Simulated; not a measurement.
# Timings for BSi2NH7F: MP2 and CCSD(T)

BSi2NH7F has 12 atoms, and is taken here as neutral and with spin multiplicity 1. A run at the CCSD(T)/def2-SVP level (113 basis functions) took 20 s, on 2 threads of an Intel Xeon at 2.5 GHz (Skylake/Cascade Lake). Every run below took under a minute.

Neighbour distances include: Si–Si 2.49 Å, Si–F 1.64 Å, Si–N 1.73 to 1.77 Å, B–Si 2.07 to 2.08 Å. Single points, computed with an electronic-structure code. Hardware for each run: 2 threads of an Intel Xeon at 2.5 GHz (Skylake/Cascade Lake).
- MP2 (def2-TZVPP, 275 functions; 13 frozen orbitals): 23 s; energy −761.52041 hartree, correlation energy −0.84714 hartree
- CCSD(T) (def2-SVP, 113 functions; 13 frozen orbitals): 20 s; energy −760.97287 hartree, correlation energy −0.74049 hartree

No cost ratio is given, since the runs differ in settings.

The CCSD(T)/def2-SVP run was launched with `dft run input.yaml --threads 2 --pin off --max-ram 5220MiB --events-out events.jsonl --progress --plain --runs-dir runs`.

Times are wall-clock times, each measured once on a shared host, where other jobs can slow it. The times of the program are those of a development build of December 2026. Unless noted, its times include a search for a lower state from other starts. The results hold for the settings shown, and need not be converged.
